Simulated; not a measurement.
# Timings for MoH2S2O2: r²SCAN, CCSD(T) and more

MoH2S2O2 has 7 atoms, and is taken here as neutral and with spin multiplicity 1. A run at the CCSD(T)/def2-SVP level (105 basis functions) needed 19 s, on 2 threads of an Arm Neoverse V1. Every run below took under a minute.

Neighbour distances include: Mo–S 2.09 to 2.30 Å, Mo–O 1.84 to 1.89 Å, S–O 1.69 Å, Mo–H 1.66 Å. Single points, run with an electronic-structure code. Settings: core potential. Each one ran with 2 threads of an Arm Neoverse V1.

| Method | Basis | Energy (hartree) | Correlation energy (hartree) | Wall time | Notes |
| --- | --- | --- | --- | --- | --- |
| MP2 | def2-TZVPP (230 functions) | −1015.03713 | −1.45864 | 11 s | 12 frozen orbitals |
| CCSD(T) | def2-SVP (105 functions) | −1014.18472 | −1.11676 | 19 s | 12 frozen orbitals |

No cost ratio is given, since the runs differ in settings.

Another geometry was used too. Neighbour distances include: Mo–S 2.15 to 2.31 Å, Mo–O 1.75 to 1.85 Å, S–O 1.63 Å, Mo–H 1.59 Å. Single point, run with an electronic-structure code. Settings: def2-SVP (105 functions); no search from other starts; core potential. r²SCAN-D4 took 3.3 s on 2 threads of an Arm Neoverse V1. Result: energy −1015.85777 hartree, HOMO–LUMO gap 2.06 eV.

The CCSD(T)/def2-SVP run was launched with `dft run input.yaml --threads 2 --pin off --max-ram 5220MiB --events-out events.jsonl --progress --plain --runs-dir runs`.

Each time is the wall time of a single run on a host shared with other jobs, which makes it rough. The times of the program are those of a development build of December 2026. Unless noted, its times include a search for a lower state from other starts. Results belong to these settings; their convergence is not shown here.
